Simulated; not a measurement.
# The cost of calculations on Si16C16N

The system is a supercell of composition Si16C16N with a charge of −1 per cell. A run at the HSE06 level (33 atoms, 1×1×1 shifted k mesh) finished in 6.2 s, on 8 threads of an Intel Xeon 6975P-C (Granite Rapids), building on an earlier run.

Cell: 33 atoms, edges of 7.586 Å, angles of 109.5°, 10.18 Å³ per atom. Single points with forces, computed with an electronic-structure code. Settings: a 1×1×1 shifted k mesh; no spin polarisation. Hardware for each run: 8 threads of an Intel Xeon 6975P-C (Granite Rapids).
- PBE (plane waves to 550 eV with PAW (an earlier set)): 1.2 s; gap 2.15 eV, largest force 0.004 eV/Å
- r²SCAN (plane waves to 500 eV with PAW (an earlier set)): 1.7 s; gap 2.47 eV, largest force 0.556 eV/Å
- HSE06 (plane waves to 420 eV with PAW (an earlier set); started from an earlier run; also populations and analysis of states): 6.2 s; gap 3.21 eV, largest force 0.534 eV/Å

No ratio to PBE is drawn for r²SCAN or HSE06, since the runs differ in settings.

The HSE06 run was launched with `dft run input.yaml --threads 8 --pin off --max-ram 19783MiB --backend cpu --events-out ev --progress --plain --runs-dir out`.

Times are wall-clock times, each measured once on a shared host, where other jobs can slow it. The program was a development build of December 2026, and later builds may differ in speed. Gaps lie between the cell's highest filled and lowest empty level on the k mesh. The 1×1×1 mesh is coarse, and a denser one would cost more. The results hold for the settings shown, and need not be converged.
